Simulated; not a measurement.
# What HF and r²SCAN cost for C5H11FO

C5H11FO (SMILES CC(C)(CO)CF) has 18 atoms, and is taken here as neutral and with spin multiplicity 1. A run at the r²SCAN-D4/def2-SVP level (153 basis functions) took 1.9 s, on 4 threads of an Arm Neoverse V2. Every run below took under ten seconds.

Neighbour distances include: C–F 1.38 Å, C–O 1.40 Å, C–C 1.53 to 1.55 Å, O–H 0.96 Å. Single points, computed with an electronic-structure code. Each one ran with 4 threads of an Arm Neoverse V2.
- r²SCAN-D4 (def2-SVP, 153 functions; no search from other starts): 1.9 s; energy −371.73371 hartree
- HF (STO-3G, 46 functions): 0.16 s; energy −365.31732 hartree

No cost ratio is given, since the runs differ in settings.

The r²SCAN-D4/def2-SVP run was launched with `dft run input.yaml --threads 4 --pin off --max-ram 7830MiB --events-out events.jsonl --progress --plain --runs-dir runs`.

Times are wall-clock times, each measured once on a shared host, where other jobs can slow it. The program was a development build of December 2026, and later builds may differ in speed. Unless noted, its times include a search for a lower state from other starts. The results hold for the settings shown, and need not be converged.
